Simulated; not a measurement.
# The cost of calculations on C9H12O

C9H12O (SMILES CC(C)c1cccc(O)c1) has 22 atoms, and is taken here as neutral and with spin multiplicity 1. A run at the CCSD(T)/def2-TZVPP level (478 basis functions) needed 49 s, on one NVIDIA H100 GPU and 4 threads of an AMD EPYC 7R13 (Zen 3). Every run below took under a minute.

Neighbour distances: C–O 1.36 Å, C–C 1.38 to 1.53 Å, O–H 0.96 Å, C–H 1.08 to 1.10 Å. Single points, computed with an electronic-structure code. Each one ran with one NVIDIA H100 GPU and 4 threads of an AMD EPYC 7R13 (Zen 3).

| Method | Basis | Energy (hartree) | Correlation energy (hartree) | HOMO–LUMO gap (eV) | Dipole (D) | Wall time | Notes |
| --- | --- | --- | --- | --- | --- | --- | --- |
| BLYP-D4 | def2-TZVPP (478 functions) | −425.43427 | – | 4.35 | – | 3.4 s |  |
| revPBE-D4 | def2-TZVPP (478 functions) | −425.51604 | – | 4.37 | – | 3.4 s |  |
| B97M-V | def2-TZVPP (478 functions) | −425.57689 | – | 4.78 | – | 4.0 s |  |
| r²SCAN-D4 | def2-TZVPP (478 functions) | −425.33609 | – | 4.71 | 1.60 | 4.1 s | also forces |
| HSE06-D4 | def2-TZVPP (478 functions) | −425.06401 | – | 5.52 | – | 3.7 s |  |
| PBE0-D4 | def2-TZVPP (478 functions) | −425.08944 | – | 6.29 | – | 2.8 s |  |
| r²SCANh-D4 | def2-TZVPP (478 functions) | −425.31754 | – | 5.43 | – | 3.4 s |  |
| B2PLYP | def2-TZVPP (478 functions) | −425.20550 | – | – | – | 6.0 s | 10 frozen orbitals |
| MP2 | def2-QZVPP (930 functions) | −424.66663 | −1.82175 | – | – | 12 s | 10 frozen orbitals |
| RPA@PBE | def2-TZVPP (478 functions) | −425.46736 | −2.73215 | – | – | 6.5 s | 10 frozen orbitals |
| CCSD(T) | def2-TZVPP (478 functions) | −424.67013 | −1.84364 | – | – | 49 s | 10 frozen orbitals |

No ratio to BLYP-D4/def2-TZVPP is drawn for the higher levels, because of different settings or a GPU on a shared host.

The CCSD(T)/def2-TZVPP run was launched with `dft run in.yaml --threads 4 --pin off --events-out ev --progress --plain --max-ram 46080MiB --backend cuda --devices 0, --max-vram 37GiB`.

Times are wall-clock times, each measured once on a shared host, where other jobs can slow it. Other jobs may have used the GPU too. The times of the program are those of a development build of December 2026. Unless noted, its times include a search for a lower state from other starts. Results belong to these settings; their convergence is not shown here.
